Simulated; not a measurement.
# Sn2GeO3: results and run times by method

The system is a crystal of composition Sn2GeO3. A run at the r²SCAN level (6 atoms, 10×10×12 k mesh) finished in 1.7 min, on 1 thread of an AMD EPYC 9R45 (Zen 5). Every run below took under five minutes.

Cell: 6 atoms, space group Cmmm, edges of 8.684, 8.684 and 3.047 Å, angles of 90°, 90° and 155.8°, 15.69 Å³ per atom. Single points with forces, stress, bands on a path, DOS, Bader charges and populations, computed with an electronic-structure code. Settings: a 10×10×12 k mesh; no spin polarisation. Each run used 1 thread of an AMD EPYC 9R45 (Zen 5).
- PBE (plane waves to 420 eV with PAW; also fields on a grid): 69 s; no gap, pressure 0.0 GPa, largest force 0.001 eV/Å
- r²SCAN (plane waves to 500 eV with PAW): 1.7 min; no gap, pressure −5.2 GPa, largest force 0.284 eV/Å

No cost ratio is given, since the runs differ in settings.

The r²SCAN run was launched with `dft run input.yaml --threads 1 --pin off --max-ram 2560MiB --backend cpu --events-out ev --progress --plain --runs-dir out`.

Times are wall-clock times, each measured once on a host shared with other jobs, which makes it rough. The times of the program are those of a development build of December 2026. The results hold for the settings shown, and need not be converged.
